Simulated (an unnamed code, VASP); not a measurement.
# What r²SCAN cost for YbSb2

The system is a crystal of composition YbSb2. A relaxation of the atoms at the r²SCAN level (6 atoms, 10×10×10 k mesh) took 2.0 min in the unnamed code, on 8 threads of an Intel Xeon Platinum 8259CL (Cascade Lake).

Starting cell: 6 atoms, space group Cmcm, edges of 8.746, 8.746 and 4.343 Å, angles of 90°, 90° and 149.5°, 28.08 Å³ per atom. Relaxation of the atoms, run with the unnamed code. Further output: populations and field gradients. Settings: plane waves to 500 eV with PAW; a 10×10×10 k mesh; no spin polarisation. r²SCAN took 2.0 min on 8 threads of an Intel Xeon Platinum 8259CL (Cascade Lake). Result: no gap.

Cell: 6 atoms, space group Cmcm, edges of 8.746, 8.746 and 4.343 Å, angles of 90°, 90° and 149.5°, 28.08 Å³ per atom. Single point with forces and stress, run with VASP 6.6.1. Settings: plane waves to 600 eV with PAW (Sb, Yb); a 7×7×7 k mesh; no spin polarisation; LDA. Result: no gap, pressure −5.2 GPa, largest force 0.247 eV/Å.

The r²SCAN run was launched with `dft run input.yaml --threads 8 --pin off --max-ram 22528MiB --backend cpu --events-out ev --progress --plain --runs-dir out`.

Each time is the wall time of a single run on a host shared with other jobs, which makes it rough. The unnamed code was a development build of December 2026, and later builds may differ in speed. Results belong to these settings; their convergence is not shown here.
